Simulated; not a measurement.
# The cost of calculations on C2H6CuIn

C2H6CuIn has 10 atoms, and is taken here as neutral and with spin multiplicity 1. A run at the r²SCAN-D4/def2-SVP level (115 basis functions) took 2.3 s, on 2 threads of an Arm Neoverse V2. Every run below took under ten seconds.

Neighbour distances: Cu–In 2.71 Å, C–C 1.20 Å, Cu–H 1.52 Å, C–H 1.06 Å. No bond of normal length joins C2H2, CuInH2, H and H, which come within 0.87 Å. Single points, computed with an electronic-structure code. Hardware for each run: 2 threads of an Arm Neoverse V2.

| Method | Basis | Energy (hartree) | Wall time | Notes |
| --- | --- | --- | --- | --- |
| r²SCAN-D4 | def2-SVP (115 functions) | −1910.04090 | 2.3 s | no search from other starts; core potential |
| HF | STO-3G (61 functions) | −7381.21844 | 6.0 s |  |

No cost ratio is given, since the runs differ in settings.

The r²SCAN-D4/def2-SVP run was launched with `dft run input.yaml --threads 2 --pin off --max-ram 4350MiB --events-out events.jsonl --progress --plain --runs-dir runs`.

Times are wall-clock times, each measured once on a shared host, where other jobs can slow it. The program was a development build of December 2026, and later builds may differ in speed. Unless noted, its times include a search for a lower state from other starts. Results belong to these settings; their convergence is not shown here.
